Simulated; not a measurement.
# Timings for C5H6OSSe: r²SCAN, CCSD(T) and more

C5H6OSSe (SMILES C[Se]C(=S)CC=C=O) has 14 atoms, and is taken here as neutral and with spin multiplicity 1. A run at the CCSD(T)/def2-SVP level (164 basis functions) needed 1.7 min, on 2 threads of an Intel Xeon at 2.7 GHz. Every run below took under five minutes.

Neighbour distances include: C–Se 1.91 to 1.95 Å, C–S 1.64 Å, C–O 1.17 Å, C–C 1.33 to 1.53 Å. Single points, computed with an electronic-structure code. Each one ran with 2 threads of an Intel Xeon at 2.7 GHz.

| Method | Basis | Energy (hartree) | Correlation energy (hartree) | Wall time | Notes |
| --- | --- | --- | --- | --- | --- |
| MP2 | def2-TZVPP (360 functions) | −3066.61107 | −1.49023 | 39 s | 20 frozen orbitals |
| CCSD(T) | def2-SVP (164 functions) | −3065.69421 | −1.31662 | 1.7 min | 20 frozen orbitals |

No ratio is drawn from the two times, since the runs differ in settings.

Another geometry was used too. Neighbour distances include: C–Se 1.89 to 1.94 Å, C–S 1.63 Å, C–O 1.16 Å, C–C 1.29 to 1.51 Å. Single point, computed with an electronic-structure code. Settings: def2-SVP (164 functions); no search from other starts. r²SCAN-D4 took 4.2 s on 2 threads of an Intel Xeon at 2.7 GHz. Result: energy −3068.26951 hartree.

The CCSD(T)/def2-SVP run was launched with `dft run input.yaml --threads 2 --pin off --max-ram 5220MiB --events-out events.jsonl --progress --plain --runs-dir runs`.

Times are wall-clock times, each measured once on a host shared with other jobs, which makes it rough. The program was a development build of December 2026, and later builds may differ in speed. Unless noted, its times include a search for a lower state from other starts. The results hold for the settings shown, and need not be converged.
